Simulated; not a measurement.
# The cost of calculations on CH7BOS

CH7BOS (SMILES [BH3-][OH+]CS) has 11 atoms, and is taken here as neutral and with spin multiplicity 1. A run at the r²SCAN-D4/def2-SVP level (95 basis functions) needed 1.7 s, on 2 threads of an Arm Neoverse V1. Every run below took under ten seconds.

Neighbour distances include: C–S 1.82 Å, C–O 1.41 Å, B–O 1.69 Å, S–H 1.34 Å. Single points, run with an electronic-structure code. Hardware for each run: 2 threads of an Arm Neoverse V1.

| Method | Basis | Energy (hartree) | Wall time | Notes |
| --- | --- | --- | --- | --- |
| r²SCAN-D4 | def2-SVP (95 functions) | −540.19570 | 1.7 s | no search from other starts |
| HF | STO-3G (31 functions) | −532.84951 | 0.12 s |  |

No ratio is drawn from the two times, since the runs differ in settings.

The r²SCAN-D4/def2-SVP run was launched with `dft run input.yaml --threads 2 --pin off --max-ram 4350MiB --events-out events.jsonl --progress --plain --runs-dir runs`.

Times are wall-clock times, each measured once on a shared host, where other jobs can slow it. The program was a development build of December 2026, and later builds may differ in speed. Unless noted, its times include a search for a lower state from other starts. The results hold for the settings shown, and need not be converged.
